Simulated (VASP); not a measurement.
# How long does r²SCAN take for Sn2HBr3?

The system is a crystal of composition Sn2HBr3. A run at the r²SCAN level (6 atoms, 12×12×4 k mesh) finished in 24 min in VASP, with 1 MPI rank on an Intel Xeon (Emerald Rapids).

Cell: 6 atoms, space group P3m1, edges of 4.147, 4.147 and 12.901 Å, angles of 90°, 90° and 120°, 32.03 Å³ per atom. Single points with forces and stress, computed with VASP 6.6.1. Settings: a 12×12×4 k mesh; no spin polarisation.
- PBE (plane waves to 500 eV with PAW (Br, H, Sn_d)): 5.6 min with 1 MPI rank on an Intel Xeon; gap 0.42 eV, pressure 0.0 GPa, largest force 0.005 eV/Å
- r²SCAN (plane waves to 550 eV with PAW (Br, H, Sn_d)): 24 min with 1 MPI rank on an Intel Xeon (Emerald Rapids); gap 0.47 eV, pressure −0.9 GPa, largest force 0.081 eV/Å

No ratio is drawn from the two times, since the runs differ in hardware and settings. The time of r²SCAN includes a first step with PBE, which took 6.8 min.

Each step of the r²SCAN run was launched with `mpirun -np 1 vasp_std > vasp.out`.

Times are wall-clock times, each measured once on a shared host, where other jobs can slow it. Gaps are read on the k mesh, which can miss the band edges. Results belong to these settings; their convergence is not shown here.
